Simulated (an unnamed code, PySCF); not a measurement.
The cost of calculations on C2H7GaO

C2H7GaO has 11 atoms, and is taken here as neutral and with spin multiplicity 1. A run at the CCSD(T)/def2-TZVP level (183 basis functions) took 15 s in the unnamed code, on 4 threads of an Intel Xeon 6975P-C (Granite Rapids), building on an earlier run.

Neighbour distances: Ga–O 1.80 Å, Ga–C 1.96 to 1.97 Å, O–H 0.96 Å, C–H 1.10 Å. Single points, run with the unnamed code. Settings: no search from other starts. Hardware for each run: 4 threads of an Intel Xeon 6975P-C (Granite Rapids).

Method     Basis                      Energy (hartree)  Correlation energy (hartree)  HOMO–LUMO gap (eV)  Dipole (D)  Wall time  Notes
PBE-D4     def2-TZVP (183 functions)  −2080.12362       –                             5.42                –           0.90 s     started from an earlier run
revPBE-D4  def2-TZVP (183 functions)  −2080.43640       –                             5.48                –           0.80 s     started from an earlier run
r²SCAN-D4  def2-TZVP (183 functions)  −2080.51050       –                             5.98                –           1.6 s      started from an earlier run
HF         STO-3G (40 functions)      −2053.63312       –                             –                   1.19        0.20 s     also forces
LC-ωPBE    def2-TZVP (183 functions)  −2080.26990       –                             12.33               –           1.1 s      started from an earlier run
PBE0-D4    def2-TZVP (183 functions)  −2080.17745       –                             7.51                –           1.1 s      started from an earlier run
ωB97M-V    def2-TZVP (183 functions)  −2080.42477       –                             11.38               –           3.2 s      started from an earlier run
PBE-QIDH   def2-TZVP (183 functions)  −2079.81062       –                             –                   –           4.8 s      12 frozen orbitals; started from an earlier run; also forces
RPA@PBE    def2-TZVP (183 functions)  −2079.26578       −1.30278                      –                   –           2.1 s      12 frozen orbitals; started from an earlier run
CCSD(T)    def2-TZVP (183 functions)  −2078.89970       −0.87705                      –                   –           15 s       12 frozen orbitals; started from an earlier run

No ratio to PBE-D4/def2-TZVP is drawn for the higher levels, because of different settings or a start from an earlier run.

Another geometry was used too. Neighbour distances: Ga–O 1.80 Å, Ga–C 1.96 to 1.97 Å, O–H 0.96 Å, C–H 1.09 Å. Single points, run with PySCF 2.14.0. Settings: density fitting. Each one ran with 2 threads of an Arm Neoverse V1.

Method     Basis                       Energy (hartree)  Correlation energy (hartree)  HOMO–LUMO gap (eV)  Dipole (D)  Notes
PBE-D4     def2-TZVPP (239 functions)  −2080.12788       –                             5.42                1.69
r²SCAN-D4  def2-TZVPP (239 functions)  −2080.51536       –                             5.98                1.77
B3LYP-D4   def2-TZVPP (239 functions)  −2080.68222       –                             6.98                1.81
B2PLYP     def2-TZVPP (239 functions)  −2080.12134       –                             –                   –           12 frozen orbitals
MP2        def2-TZVPP (239 functions)  −2078.86526       −0.83782                      –                   –           12 frozen orbitals
CCSD(T)    def2-SVP (109 functions)    −2078.34186       −0.74960                      –                   –           12 frozen orbitals

The CCSD(T)/def2-TZVP run was launched with:
    dft run in.yaml --threads 4 --pin off --events-out ev --progress --plain --max-ram 3916MiB

Times are wall-clock times, each measured once on a host shared with other jobs, which makes it rough. The unnamed code was a development build of December 2026, and later builds may differ in speed. Results belong to these settings; their convergence is not shown here.
